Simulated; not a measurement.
# ZrO2 at 3 levels of theory: results, times and hardware

The system is a periodic cell of composition ZrO2. A run at the HSE06 level (96 atoms, 1×1×1 k mesh) took 2.1 min, on 8 threads of an AMD EPYC 9R14 (Zen 4). Every run below took under five minutes.

Cell: 96 atoms, space group P4_2/nmc, edges of 10.241, 10.241 and 10.568 Å, angles of 90°, 11.55 Å³ per atom. Single points with forces, computed with an electronic-structure code. Settings: a 1×1×1 k mesh; no spin polarisation. Each one ran with 8 threads of an AMD EPYC 9R14 (Zen 4).

| Method | Basis | Gap (eV) | Pressure (GPa) | Largest force (eV/Å) | Wall time | Notes |
| --- | --- | --- | --- | --- | --- | --- |
| PBE | PAW (an earlier set), 420 eV | 4.03 | – | 0.051 | 4.3 s |  |
| r²SCAN | PAW (an earlier set), 500 eV | 4.57 | −3.8 | 0.067 | 7.0 s | also stress |
| HSE06 | PAW (an earlier set), 420 eV | 5.69 | −6.2 | 0.109 | 2.1 min | also stress |

No ratio to PBE is drawn for r²SCAN or HSE06, since the runs differ in settings. The gap is 1.66 eV wider with HSE06 than with PBE.

The HSE06 run was launched with `dft run input.yaml --threads 8 --pin off --max-ram 19783MiB --backend cpu --events-out ev --progress --plain --runs-dir out`.

Times are wall-clock times, each measured once on a host shared with other jobs, which makes it rough. The times of the program are those of a development build of December 2026. Gaps are read on the k mesh, which can miss the band edges. The results hold for the settings shown, and need not be converged.
